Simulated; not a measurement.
# BSiNH7: results and run times by method

BSiNH7 (SMILES [BH3-][NH2+][SiH2-]) has 10 atoms, and is taken here with a charge of −1 and with spin multiplicity 1. A run at the r²SCAN-D4/def2-SVPD level (120 basis functions) needed 2.9 s, on 2 threads of an Arm Neoverse N1.

Neighbour distances include: Si–N 1.86 Å, B–N 1.59 Å, Si–H 1.49 to 1.53 Å, N–H 1.01 to 1.02 Å. Single points, computed with an electronic-structure code. Hardware for each run: 2 threads of an Arm Neoverse N1.

| Method | Basis | Energy (hartree) | Wall time | Notes |
| --- | --- | --- | --- | --- |
| r²SCAN-D4 | def2-SVPD (120 functions) | −373.10085 | 2.9 s | no search from other starts |
| HF | STO-3G (26 functions) | −367.66139 | 0.16 s |  |

No cost ratio is given, since the runs differ in settings.

The r²SCAN-D4/def2-SVPD run was launched with `dft run input.yaml --threads 2 --pin off --max-ram 4350MiB --events-out events.jsonl --progress --plain --runs-dir runs`.

Each time is the wall time of a single run on a host shared with other jobs, which makes it rough. The times of the program are those of a development build of December 2026. Unless noted, its times include a search for a lower state from other starts. The results hold for the settings shown, and need not be converged.
